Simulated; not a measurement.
# Mg32AsS31: results and run times by method

The system is a supercell of composition Mg32AsS31 with a charge of −1 per cell. A run at the HSE06 level (64 atoms, 1×1×1 shifted k mesh) finished in 13 s, on one NVIDIA GB200 GPU and 8 threads of an Arm Neoverse V2. Every run below took under a minute.

Cell: 64 atoms, edges of 10.364 Å, angles of 90°, 17.39 Å³ per atom. Single point with forces, populations and analysis of states, computed with an electronic-structure code. Settings: plane waves to 420 eV with PAW; a 1×1×1 shifted k mesh; no spin polarisation; symmetry off. HSE06 took 13 s on one NVIDIA GB200 GPU and 8 threads of an Arm Neoverse V2. Result: gap 3.67 eV, largest force 0.029 eV/Å.

Starting cell: 64 atoms, edges of 10.364 Å, angles of 90°, 17.39 Å³ per atom. Its atoms' positions may differ from those above. Relaxation of the atoms, run with an electronic-structure code. Further output: populations. Settings: plane waves to 420 eV with PAW; a 1×1×1 shifted k mesh; no spin polarisation; symmetry off. PBEsol took 3.0 s on one NVIDIA GB200 GPU and 8 threads of an Arm Neoverse V2. Result: gap 2.67 eV.

The HSE06 run was launched with `dft run in.yaml --threads 8 --pin off --max-ram 118750MiB --runs-dir r --events-out ev --progress --plain --backend cuda --devices 0, --max-vram 170GiB`.

Times are wall-clock times, each measured once on a shared host, where other jobs can slow it. Other jobs may have used the GPU too. The times of the program are those of a development build of December 2026. Gaps lie between the cell's highest filled and lowest empty level on the k mesh. Results belong to these settings; their convergence is not shown here.
